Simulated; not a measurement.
# Si48C47Cl: results and run times by method

The system is a supercell of composition Si48C47Cl with a charge of +1 per cell. A run at the HSE06 level (96 atoms, 1×1×1 shifted k mesh) took 2.5 min, on 8 threads of an Intel Xeon Platinum 8259CL (Cascade Lake), building on an earlier run. Every run below took under five minutes.

Cell: 96 atoms, edges of 10.718, 10.718 and 10.129 Å, angles of 90°, 90° and 120°, 10.50 Å³ per atom. Single points with forces, computed with an electronic-structure code. Settings: no spin polarisation. Each run used 8 threads of an Intel Xeon Platinum 8259CL (Cascade Lake).
- PBE (plane waves to 420 eV with PAW (an earlier set); 2×2×2 shifted mesh; started from an earlier run; also populations and analysis of states): 32 s; gap 0.55 eV, largest force 0.288 eV/Å
- r²SCAN (plane waves to 500 eV with PAW (an earlier set); 1×1×1 shifted mesh): 18 s; gap 0.84 eV, largest force 0.380 eV/Å
- HSE06 (plane waves to 420 eV with PAW (an earlier set); 1×1×1 shifted mesh; started from an earlier run; also populations and analysis of states): 2.5 min; gap 1.16 eV, largest force 0.413 eV/Å

No ratio to PBE is drawn for r²SCAN or HSE06, since the runs differ in settings.

The HSE06 run was launched with `dft run input.yaml --threads 8 --pin off --max-ram 18841MiB --backend cpu --events-out ev --progress --plain --runs-dir out`.

Times are wall-clock times, each measured once on a host shared with other jobs, which makes it rough. The times of the program are those of a development build of December 2026. Gaps lie between the cell's highest filled and lowest empty level on the k mesh. Results belong to these settings; their convergence is not shown here.
